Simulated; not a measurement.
# Timings for C2H4Br: PBE and PBE0

C2H4Br has 7 atoms, and is taken here with a charge of −1 and with spin multiplicity 1. A geometry optimisation at the PBE0-D4/def2-TZVPD level (167 basis functions) finished in 39 s, on 2 threads of an Arm Neoverse V1. Every run below took under a minute.

Neighbour distances at the start: C–Br 2.45 Å, C–C 1.35 Å, Br–H 1.65 Å, C–H 1.11 to 1.12 Å. Geometry optimisation, computed with an electronic-structure code. Settings: def2-TZVPD (167 functions). PBE0-D4 took 39 s on 2 threads of an Arm Neoverse V1. Result: energy −2652.33336 hartree.

Neighbour distances at the start: C–Br 2.09 Å, C–C 1.52 Å, Br–H 1.51 Å, C–H 1.10 Å. Geometry optimisation, computed with an electronic-structure code. Settings: def2-SVPD (113 functions). PBE-D4 took 21 s on 2 threads of an Arm Neoverse V1. Result: energy −2651.85511 hartree.

The PBE0-D4/def2-TZVPD run was launched with `dft run in.yaml --threads 2 --pin off --events-out ev --progress --plain --max-ram 4352MiB`.

Each time is the wall time of a single run on a shared host, where other jobs can slow it. The times of the program are those of a development build of December 2026. Unless noted, its times include a search for a lower state from other starts. Results belong to these settings; their convergence is not shown here.
